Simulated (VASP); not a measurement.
# The cost of calculations on AlCl2

The system is a crystal of composition AlCl2. A run at the PBE0 level (3 atoms, 4×4×4 k mesh) finished in 11 min in VASP, with 1 MPI rank on an AMD EPYC 9R45 (Zen 5).

Cell: 3 atoms, space group I4/mmm, edges of 4.804 Å, angles of 123.4°, 123.4° and 84.2°, 24.64 Å³ per atom. Single points with forces and stress, computed with VASP 6.6.1. Settings: plane waves to 520 eV with PAW (Al, Cl); no spin polarisation. Each one ran with 1 MPI rank on an AMD EPYC 9R45 (Zen 5).
- LDA (11×11×11 mesh): 69 s; no gap, pressure 36.7 GPa, largest force 14.608 eV/Å
- PBE0 (4×4×4 mesh; also fields on a grid): 11 min; no gap, pressure 39.4 GPa, largest force 14.850 eV/Å

No ratio is drawn from the two times, since the runs differ in settings. The forces show that the atoms are well away from equilibrium. The time of PBE0 includes a first step with PBE, which took 11 s. A busy host probably lengthened the run of PBE0.

Each step of the PBE0 run was launched with `mpirun -np 1 vasp_std > vasp.out`.

Each time is the wall time of a single run on a host shared with other jobs, which makes it rough. The 4×4×4 mesh is coarse, and a denser one would cost more. The results hold for the settings shown, and need not be converged.
